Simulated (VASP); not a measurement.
# Zr9N9: results and run times by method

The system is a slab of composition Zr9N9. A run at the r²SCAN+rVV10 level (18 atoms, 10×10×1 k mesh) took 90 min in VASP, with 4 MPI ranks on an AMD EPYC 7R13 (Zen 3).

Cell: 18 atoms, edges of 3.249, 3.249 and 32.381 Å, angles of 90°. Single point with forces and stress, computed with VASP 6.6.1. Settings: plane waves to 520 eV with PAW (N, Zr_sv); a 12×12×1 k mesh; no spin polarisation. PBE took 37 min with 1 MPI rank on an Intel Xeon. Result: no gap, largest force 0.020 eV/Å.

Another structure of this composition: 18 atoms, edges of 3.237, 3.237 and 32.310 Å, angles of 90°. Single point with forces, stress and fields on a grid, computed with VASP 6.6.1. Settings: plane waves to 580 eV with PAW (N, Zr_sv); a 10×10×1 k mesh; no spin polarisation. r²SCAN+rVV10 took 90 min with 4 MPI ranks on an AMD EPYC 7R13 (Zen 3). Result: no gap, largest force 0.033 eV/Å.

The time of r²SCAN+rVV10 includes a first step with PBE, which took 21 min. A busy host probably lengthened the run of r²SCAN+rVV10.

Each step of the r²SCAN+rVV10 run was launched with `mpirun -np 4 vasp_std > vasp.out`.

Times are wall-clock times, each measured once on a shared host, where other jobs can slow it. The results hold for the settings shown, and need not be converged.
